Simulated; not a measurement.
# MnNiGe at 2 levels of theory: results, times and hardware

The system is a crystal of composition MnNiGe. A run at the r²SCAN level (6 atoms, 12×12×8 k mesh) took 19 min, on 1 thread of an Arm Neoverse V2.

Cell: 6 atoms, space group P6_3/mmc, edges of 4.097, 4.097 and 5.306 Å, angles of 90°, 90° and 120°, 12.85 Å³ per atom. Single points with forces, stress, bands on a path, DOS, Bader charges, populations and fields on a grid, computed with an electronic-structure code. Settings: a 12×12×8 k mesh; spin-polarised. Each run used 1 thread of an Arm Neoverse V2.

| Method | Basis | Gap (eV) | Pressure (GPa) | Net moment (μB) | Wall time | Notes |
| --- | --- | --- | --- | --- | --- | --- |
| PBE | PAW, 420 eV | none | 0.0 | 0.00 | 4.5 min | started from an earlier run |
| r²SCAN | PAW, 500 eV | none | 0.5 | 7.54 | 19 min |  |

No cost ratio is given, since the runs differ in settings.

The r²SCAN run was launched with `dft run input.yaml --threads 1 --pin off --max-ram 2560MiB --backend cpu --events-out ev --progress --plain --runs-dir out`.

Each time is the wall time of a single run on a shared host, where other jobs can slow it. The times of the program are those of a development build of December 2026. With spin, its times can include a search for a lower state. Some runs may not have reached the lowest state. Results belong to these settings; their convergence is not shown here.
